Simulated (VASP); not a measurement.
# ZnGe2N2: results and run times by method

The system is a crystal of composition ZnGe2N2. A run at the r²SCAN level (10 atoms, 8×8×8 k mesh) finished in 7.0 min in VASP, with 8 MPI ranks on an Intel Xeon Platinum 8488C (Sapphire Rapids). Every run below took under ten minutes.

Cell: 10 atoms, space group Ibam, edges of 5.981 Å, angles of 123.2°, 83.2° and 124.8°, 14.11 Å³ per atom. Single points with forces and stress, computed with VASP 6.6.1. Settings: plane waves to 520 eV with PAW (Ge_d, N, Zn); no spin polarisation.

| Method | k mesh | Gap (eV) | Pressure (GPa) | Largest force (eV/Å) | Wall time | Hardware |
| --- | --- | --- | --- | --- | --- | --- |
| PBE | 6×6×6 | none | 0.0 | 0.015 | 5.8 min | 1 MPI rank, Intel Xeon Platinum 8259CL (Cascade Lake) |
| r²SCAN | 8×8×8 | none | −4.4 | 0.242 | 7.0 min | 8 MPI ranks, Intel Xeon Platinum 8488C (Sapphire Rapids) |

No ratio is drawn from the two times, since the runs differ in hardware and settings.

The r²SCAN run was launched with `mpirun -np 8 vasp_std > vasp.out`.

Each time is the wall time of a single run on a shared host, where other jobs can slow it. The results hold for the settings shown, and need not be converged.
